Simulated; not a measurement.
BGePH: results and run times by method

BGePH has 4 atoms, and is taken here as neutral and with spin multiplicity 2. A run at the CCSDT(Q)/cc-pVDZ level (64 basis functions) finished in 81 s, on 1 thread of an AMD EPYC 7R43 (Zen 3). Every run below took under five minutes.

Neighbour distances: Ge–P 2.39 Å, B–Ge 2.04 Å, B–P 1.74 Å, Ge–H 1.57 Å. The geometry need not be a minimum. Single points, computed with an electronic-structure code.

Method          Basis                   Energy (hartree)  Correlation energy (hartree)  Dipole (D)  Wall time  Hardware                         Notes
PBE             cc-pVDZ (64 functions)  −2443.16282       –                             –           5.5 s      1 thread, AMD EPYC 7R43 (Zen 3)  unrestricted
B97M-V          cc-pVDZ (64 functions)  −2443.20657       –                             –           12 s       1 thread, AMD EPYC 7R43 (Zen 3)  unrestricted
r²SCAN          cc-pVDZ (64 functions)  −2443.61955       –                             1.28        8.5 s      1 thread, AMD EPYC 7R43 (Zen 3)  unrestricted; also forces
HF              cc-pVDZ (64 functions)  −2441.23029       –                             –           8.0 s      1 thread, AMD EPYC 7R43 (Zen 3)  unrestricted
B3LYP           cc-pVDZ (64 functions)  −2443.73154       –                             –           4.0 s      1 thread, AMD EPYC 7R43 (Zen 3)  unrestricted
BHLYP           cc-pVDZ (64 functions)  −2443.62433       –                             –           4.2 s      1 thread, AMD EPYC 7R43 (Zen 3)  unrestricted
PBE0            cc-pVDZ (64 functions)  −2443.24319       –                             1.37        5.5 s      1 thread, AMD EPYC 7R43 (Zen 3)  unrestricted; also forces
B2PLYP          cc-pVDZ (64 functions)  −2443.08691       –                             –           6.0 s      1 thread, AMD EPYC 7R43 (Zen 3)  20 frozen orbitals; unrestricted
MP2             6-31G (53 functions)    −2441.21092       −0.36779                      –           3.3 s      1 thread, AMD EPYC 7R43 (Zen 3)  no frozen orbitals; unrestricted; no search from other starts; also forces
RPA@PBE         cc-pVDZ (64 functions)  −2441.66206       −0.47048                      –           9.0 s      1 thread, AMD EPYC 7R43 (Zen 3)  20 frozen orbitals; unrestricted
SC-NEVPT2(3,3)  cc-pVDZ (64 functions)  −2441.49411       –                             –           17 s       1 thread, AMD EPYC 7R43 (Zen 3)  frozen core; restricted open-shell
CCSD(T)         6-31G (53 functions)    −2441.03568       −0.19256                      –           21 s       1 thread, Intel Xeon at 2.5 GHz  20 frozen orbitals; unrestricted
CCSDT           STO-3G (33 functions)   −2413.62239       −0.16787                      –           46 s       1 thread, AMD EPYC 7R43 (Zen 3)  no frozen orbitals; unrestricted
CCSDT(Q)        cc-pVDZ (64 functions)  −2441.54404       −0.31374                      –           81 s       1 thread, AMD EPYC 7R43 (Zen 3)  20 frozen orbitals; unrestricted

No ratio to PBE/cc-pVDZ is drawn for the higher levels, because of different hardware or settings or searches for a lower state. ⟨S²⟩ of the unrestricted determinant reaches 1.19, against 0.75 for a pure spin state. The T1 diagnostic reaches 0.055, so coupled cluster is less dependable here than usual.

The CCSDT(Q)/cc-pVDZ run was launched with:
    dft run in.yaml --threads 1 --pin off --events-out ev --progress --plain --max-ram 2393MiB

Each time is the wall time of a single run on a shared host, where other jobs can slow it. The times of the program are those of a development build of December 2026. Unless noted, its times include a search for a lower state from other starts. Results belong to these settings; their convergence is not shown here.
